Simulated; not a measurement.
# The cost of calculations on KNa15Cl16

The system is a periodic cell of composition KNa15Cl16. A run at the HSE06 level (64 atoms, 1×1×1 k mesh) needed 13 s, on one NVIDIA GB200 GPU and 8 threads of an Arm Neoverse V2.

Cell: 64 atoms, edges of 11.305 Å, angles of 90°, 22.58 Å³ per atom. Single point with forces, populations and analysis of states, computed with an electronic-structure code. Settings: plane waves to 420 eV with PAW; a 1×1×1 k mesh; no spin polarisation. HSE06 took 13 s on one NVIDIA GB200 GPU and 8 threads of an Arm Neoverse V2. Result: gap 6.52 eV, largest force 0.045 eV/Å.

Starting cell: 64 atoms, space group P1, edges of 11.277 Å, angles of 90°, 22.41 Å³ per atom. Relaxation of the atoms and part of the cell, computed with an electronic-structure code. Further output: populations. Settings: plane waves to 420 eV with PAW; a 1×1×1 shifted k mesh; no spin polarisation; symmetry off. PBEsol took 4.0 s on one NVIDIA GB200 GPU and 8 threads of an Arm Neoverse V2. Result: relaxed volume 22.58 Å³/atom, gap 5.52 eV.

The HSE06 run was launched with `dft run in.yaml --threads 8 --pin off --max-ram 118750MiB --runs-dir r --events-out ev --progress --plain --backend cuda --devices 0, --max-vram 170GiB`.

Each time is the wall time of a single run on a shared host, where other jobs can slow it. Other jobs may have used the GPU too. The times of the program are those of a development build of December 2026. Gaps are read on the k mesh, which can miss the band edges. The results hold for the settings shown, and need not be converged.
